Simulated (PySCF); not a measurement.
# The cost of calculations on C2HBi

C2HBi has 4 atoms, and is taken here with a charge of +2 and with spin multiplicity 1. A run at the ωB97X level (59 basis functions) needed 1.6 s in PySCF, on 2 threads of an Arm Neoverse V1, building on an earlier run. Every run below took under ten seconds.

Neighbour distances: C–Bi 2.06 Å, C–C 1.25 Å, C–H 1.10 Å. Single points with forces, run with PySCF 2.14.0. Settings: Bi def2-SVP with ECP60, C def2-SVP, H def2-SVP (59 functions); density fitting; started from an earlier run. Each run used 2 threads of an Arm Neoverse V1.

| Method | Energy (hartree) | HOMO–LUMO gap (eV) | Wall time |
| --- | --- | --- | --- |
| PBE | −290.41717 | 2.45 | 1.5 s |
| revPBE | −290.55573 | 2.46 | 1.5 s |
| M06-L | −290.61366 | 2.72 | 1.8 s |
| ωB97X | −290.48692 | 8.09 | 1.6 s |

No ratio to PBE is drawn for M06-L or ωB97X, because of a start from an earlier run.

The ωB97X run was launched with `OMP_NUM_THREADS=2 python run.py`.

Each time is the wall time of a single run on a shared host, where other jobs can slow it. Results belong to these settings; their convergence is not shown here.
